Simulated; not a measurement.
# What PBE and r²SCAN cost for Mo5Si

The system is a crystal of composition Mo5Si. A run at the r²SCAN level (6 atoms, 12×12×6 k mesh) took 37 s, on 1 thread of an Intel Xeon at 2.7 GHz. Every run below took under five minutes.

Cell: 6 atoms, space group P-3m1, edges of 4.427, 4.427 and 5.366 Å, angles of 90°, 90° and 120°, 15.18 Å³ per atom. Single points with forces and stress, computed with an electronic-structure code. Settings: a 12×12×6 k mesh; no spin polarisation. Hardware for each run: 1 thread of an Intel Xeon at 2.7 GHz.
- PBE (plane waves to 420 eV with PAW; also bands on a path, DOS, Bader charges, populations and fields on a grid): 1.9 min; no gap, pressure 0.0 GPa, largest force 0.000 eV/Å
- r²SCAN (plane waves to 500 eV with PAW): 37 s; no gap, pressure −3.0 GPa, largest force 0.109 eV/Å

No ratio is drawn from the two times, since the runs differ in settings.

The r²SCAN run was launched with `dft run input.yaml --threads 1 --pin off --max-ram 2560MiB --backend cpu --events-out ev --progress --plain --runs-dir out`.

Each time is the wall time of a single run on a host shared with other jobs, which makes it rough. The program was a development build of December 2026, and later builds may differ in speed. The results hold for the settings shown, and need not be converged.
